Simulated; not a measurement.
# What HF and r²SCAN cost for CH3PSi2

CH3PSi2 (SMILES C1=[Si]=[PH]=[SiH]1) has 7 atoms, and is taken here as neutral and with spin multiplicity 1. A run at the r²SCAN-D4/def2-SVP level (83 basis functions) took 1.5 s, on 2 threads of an Intel Xeon Platinum 8259CL (Cascade Lake). Every run below took under ten seconds.

Neighbour distances include: Si–P 2.23 to 2.36 Å, Si–C 1.79 to 1.90 Å, P–H 1.39 Å, Si–H 1.46 Å. Single points, computed with an electronic-structure code. Each one ran with 2 threads of an Intel Xeon Platinum 8259CL (Cascade Lake).

| Method | Basis | Energy (hartree) | HOMO–LUMO gap (eV) | Wall time | Notes |
| --- | --- | --- | --- | --- | --- |
| r²SCAN-D4 | def2-SVP (83 functions) | −959.75119 | 2.02 | 1.5 s | no search from other starts |
| HF | STO-3G (35 functions) | −947.12875 | – | 0.24 s |  |

No ratio is drawn from the two times, since the runs differ in settings.

The r²SCAN-D4/def2-SVP run was launched with `dft run input.yaml --threads 2 --pin off --max-ram 4350MiB --events-out events.jsonl --progress --plain --runs-dir runs`.

Times are wall-clock times, each measured once on a host shared with other jobs, which makes it rough. The times of the program are those of a development build of December 2026. Unless noted, its times include a search for a lower state from other starts. Results belong to these settings; their convergence is not shown here.
